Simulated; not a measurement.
# What PBE and PBE0 cost for C8H11N5

C8H11N5 has 24 atoms, and is taken here with a charge of −1 and with spin multiplicity 2. A run at the PBE0-D4/def2-TZVP level (469 basis functions) took 56 s, on 4 threads of an Arm Neoverse V1. Every run below took under five minutes.

Neighbour distances: C–N 1.19 to 1.47 Å, C–C 1.37 to 1.53 Å, C–H 1.09 to 1.11 Å. No bond of normal length joins C6H11N2 and C2N3, which come within 2.34 Å. Single points, computed with an electronic-structure code. Settings: def2-TZVP (469 functions); unrestricted; no search from other starts. Each run used 4 threads of an Arm Neoverse V1.

| Method | Energy (hartree) | Wall time | Notes |
| --- | --- | --- | --- |
| PBE-D4 | −584.69435 | 22 s | started from an earlier run |
| HF | −581.69408 | 70 s | started from an earlier run |
| PBE0-D4 | −584.70807 | 56 s |  |

No ratio to PBE-D4 is drawn for PBE0-D4, since the runs differ in settings. The highest filled level lies above zero in at least one run, where the extra charge is then held only by the finite basis.

The PBE0-D4 run was launched with `dft run in.yaml --threads 4 --pin off --events-out ev --progress --plain --max-ram 6963MiB`.

Each time is the wall time of a single run on a host shared with other jobs, which makes it rough. The program was a development build of December 2026, and later builds may differ in speed. Results belong to these settings; their convergence is not shown here.
